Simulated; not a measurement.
# How long does CCSD(T) take for AlSi3H2?

AlSi3H2 (SMILES [Al]1[Si][SiH]=[SiH]1) has 6 atoms, and is taken here as neutral and with spin multiplicity 2. A run at the CCSD(T)/def2-SVP level (82 basis functions) needed 8.7 s, on 1 thread of an Intel Xeon 6975P-C (Granite Rapids). Every run below took under a minute.

Neighbour distances: Si–Si 2.24 Å, Al–Si 2.38 to 2.46 Å, Si–H 1.50 Å. Single points, computed with an electronic-structure code. Settings: unrestricted. Each one ran with 1 thread of an Intel Xeon 6975P-C (Granite Rapids).

| Method | Basis | Energy (hartree) | Correlation energy (hartree) | Wall time | Notes |
| --- | --- | --- | --- | --- | --- |
| MP2 | def2-TZVPP (196 functions) | −1110.17697 | −0.37731 | 28 s | 20 frozen orbitals |
| CCSD(T) | def2-SVP (82 functions) | −1109.79610 | −0.38151 | 8.7 s | 20 frozen orbitals |

No ratio is drawn from the two times, since the runs differ in settings. ⟨S²⟩ of the unrestricted determinant reaches 1.25, against 0.75 for a pure spin state. The T1 diagnostic reaches 0.064, so coupled cluster is less dependable here than usual.

The CCSD(T)/def2-SVP run was launched with `dft run input.yaml --threads 1 --pin off --max-ram 2610MiB --events-out events.jsonl --progress --plain --runs-dir runs`.

Each time is the wall time of a single run on a shared host, where other jobs can slow it. The program was a development build of December 2026, and later builds may differ in speed. Unless noted, its times include a search for a lower state from other starts. Results belong to these settings; their convergence is not shown here.
